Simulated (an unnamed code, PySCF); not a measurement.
# C2H2O: results and run times by method

C2H2O has 5 atoms, and is taken here with a charge of +1 and with spin multiplicity 2. A run at the PBE0-D3(BJ)/aug-cc-pVDZ level (87 basis functions) finished in 1.7 s in PySCF, on 1 thread of an Arm Neoverse V1.

Neighbour distances: C–O 1.20 to 1.69 Å, C–C 1.45 Å, C–H 1.10 Å. Single points, computed with PySCF 2.14.0 (with in-house routines). Settings: unrestricted; density fitting. Hardware for each run: 1 thread of an Arm Neoverse V1.

| Method | Basis | Energy (hartree) | Wall time |
| --- | --- | --- | --- |
| OPBE | def2-TZVP (105 functions) | −152.14176 | 3.6 s |
| HF | def2-TZVP (105 functions) | −151.36792 | 0.79 s |
| LC-ωPBE | def2-TZVP (105 functions) | −152.09526 | 4.0 s |
| PBE0-D3(BJ) | aug-cc-pVDZ (87 functions) | −151.99025 | 1.7 s |
| ωB97X-D3(BJ) | def2-TZVP (105 functions) | −152.24444 | 2.8 s |

With matching settings and hardware, LC-ωPBE/def2-TZVP took about 1.1 times as long as OPBE/def2-TZVP. No ratio to OPBE/def2-TZVP is drawn for PBE0-D3(BJ)/aug-cc-pVDZ or ωB97X-D3(BJ)/def2-TZVP, because of different settings or a very short run.

Another geometry was used too. Neighbour distances: C–O 1.19 to 1.62 Å, C–C 1.42 Å, C–H 1.10 Å. Single point, run with the unnamed code. Settings: def2-SVP (52 functions); unrestricted; no search from other starts. r²SCAN-D4 result: energy −151.93882 hartree.

The r²SCAN-D4/def2-SVP run was launched with `dft run input.yaml --threads 2 --pin off --max-ram 4350MiB --events-out events.jsonl --progress --plain --runs-dir runs`.

Each time is the wall time of a single run on a shared host, where other jobs can slow it. The results hold for the settings shown, and need not be converged.
